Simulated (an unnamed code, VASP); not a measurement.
# Si65: results and run times by method

The system is a supercell of composition Si65 with a charge of −2 per cell. A run at the r²SCAN level (65 atoms, 1×1×1 shifted k mesh) finished in 43 min in VASP, with 1 MPI rank on an Intel Xeon 6975P-C (Granite Rapids).

Cell: 65 atoms, edges of 10.866 Å, angles of 90°, 19.74 Å³ per atom. Single points with forces and stress, run with VASP 6.6.1. Settings: plane waves to 520 eV with PAW (Si); a 1×1×1 shifted k mesh; no spin polarisation; symmetry off. Each run used 1 MPI rank on an Intel Xeon 6975P-C (Granite Rapids).

| Method | Largest force (eV/Å) | Wall time |
| --- | --- | --- |
| PBEsol | 0.383 | 16 min |
| r²SCAN | 0.403 | 43 min |

No cost ratio is given, because of possibly different loads on the hosts. The time of r²SCAN includes a first step with PBE, which took 12 min. A busy host probably lengthened the run of r²SCAN.

Cell: 65 atoms, edges of 10.866 Å, angles of 90°, 19.74 Å³ per atom. Its atoms' positions may differ from those above. Single point with forces, populations and analysis of states, computed with the unnamed code. Settings: plane waves to 500 eV with PAW; a 1×1×1 shifted k mesh; spin-polarised; symmetry off. Result: gap 0.08 eV, largest force 0.358 eV/Å.

Each step of the r²SCAN (VASP) run was launched with `mpirun -np 1 vasp_std > vasp.out`.

Each time is the wall time of a single run on a shared host, where other jobs can slow it. The unnamed code was a development build of December 2026. Gaps lie between the cell's highest filled and lowest empty level on the k mesh. Some runs may not have reached the lowest state. Results belong to these settings; their convergence is not shown here.
